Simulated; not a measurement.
# The cost of calculations on Sc3N3

Sc3N3 has 6 atoms, and is taken here with a charge of −1 and with spin multiplicity 2. A run at the PBE0-D4/def2-TZVPD level (255 basis functions) needed 25 s, on 4 threads of an Arm Neoverse V2. Every run below took under a minute.

Neighbour distances: Sc–Sc 2.83 to 3.60 Å, Sc–N 1.81 to 2.12 Å. Single points, run with an electronic-structure code. Settings: def2-TZVPD (255 functions); unrestricted; no search from other starts. Hardware for each run: 4 threads of an Arm Neoverse V2.
- PBE-D4 (started from an earlier run): 7.5 s; energy −2445.77047 hartree
- r²SCAN-D4 (started from an earlier run): 20 s; energy −2446.40447 hartree
- PBE0-D4: 25 s; energy −2445.80923 hartree

No ratio to PBE-D4 is drawn for r²SCAN-D4 or PBE0-D4, because of different settings or a start from an earlier run. The highest filled level lies above zero in at least one run, where the extra charge is then held only by the finite basis.

The PBE0-D4 run was launched with `dft run in.yaml --threads 4 --pin off --events-out ev --progress --plain --max-ram 4787MiB`.

Times are wall-clock times, each measured once on a host shared with other jobs, which makes it rough. The times of the program are those of a development build of December 2026. Results belong to these settings; their convergence is not shown here.
